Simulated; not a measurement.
# How long does r²SCAN take for C3H5BrF?

C3H5BrF (SMILES FCC1C[Br+]1) has 10 atoms, and is taken here with a charge of +1 and with spin multiplicity 1. A run at the r²SCAN-D4/def2-SVP level (113 basis functions) took 1.3 s, on 2 threads of an Intel Xeon 6975P-C (Granite Rapids). Every run below took under ten seconds.

Neighbour distances: C–Br 1.97 to 2.08 Å, C–F 1.35 Å, C–C 1.47 to 1.49 Å, C–H 1.09 to 1.11 Å. Single points, computed with an electronic-structure code. Hardware for each run: 2 threads of an Intel Xeon 6975P-C (Granite Rapids).

| Method | Basis | Energy (hartree) | Wall time | Notes |
| --- | --- | --- | --- | --- |
| r²SCAN-D4 | def2-SVP (113 functions) | −2790.37857 | 1.3 s | no search from other starts |
| HF | STO-3G (43 functions) | −2757.56175 | 0.16 s |  |

No ratio is drawn from the two times, since the runs differ in settings.

The r²SCAN-D4/def2-SVP run was launched with `dft run input.yaml --threads 2 --pin off --max-ram 4350MiB --events-out events.jsonl --progress --plain --runs-dir runs`.

Each time is the wall time of a single run on a shared host, where other jobs can slow it. The program was a development build of December 2026, and later builds may differ in speed. Unless noted, its times include a search for a lower state from other starts. Results belong to these settings; their convergence is not shown here.
